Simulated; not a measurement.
# How long does HSE06 take for MgGa35N35?

The system is a supercell of composition MgGa35N35 with a charge of +1 per cell. A run at the HSE06 level (71 atoms, 1×1×1 shifted k mesh) finished in 68 s, on one NVIDIA H100 GPU and 4 threads of an AMD EPYC 7R13 (Zen 3), building on an earlier run.

Cell: 71 atoms, edges of 9.656, 9.656 and 10.487 Å, angles of 90°, 90° and 120°, 11.93 Å³ per atom. Single points with forces, computed with an electronic-structure code. Settings: spin-polarised; total moment held. Each run used one NVIDIA H100 GPU and 4 threads of an AMD EPYC 7R13 (Zen 3).

| Method | Basis | k mesh | Gap (eV) | Largest force (eV/Å) | Net moment (μB) | Wall time | Notes |
| --- | --- | --- | --- | --- | --- | --- | --- |
| PBE | PAW (an earlier set), 420 eV | 2×2×2 shifted | 0.48 | 0.063 | 1.00 | 21 s | started from an earlier run; also populations, field gradients and analysis of states |
| r²SCAN | PAW (an earlier set), 500 eV | 2×2×2 shifted | 0.81 | 0.259 | 1.00 | 10 s |  |
| HSE06 | PAW (an earlier set), 420 eV | 1×1×1 shifted | 1.45 | 0.406 | 1.00 | 68 s | started from an earlier run; also populations, field gradients and analysis of states |

No ratio to PBE is drawn for r²SCAN or HSE06, since the runs differ in settings.

Times are wall-clock times, each measured once on a shared host, where other jobs can slow it. Other jobs may have used the GPU too. The program was a development build of December 2026, and later builds may differ in speed. With spin, its times can include a search for a lower state. Gaps lie between the cell's highest filled and lowest empty level on the k mesh. The 1×1×1 mesh is coarse, and a denser one would cost more. The results hold for the settings shown, and need not be converged.
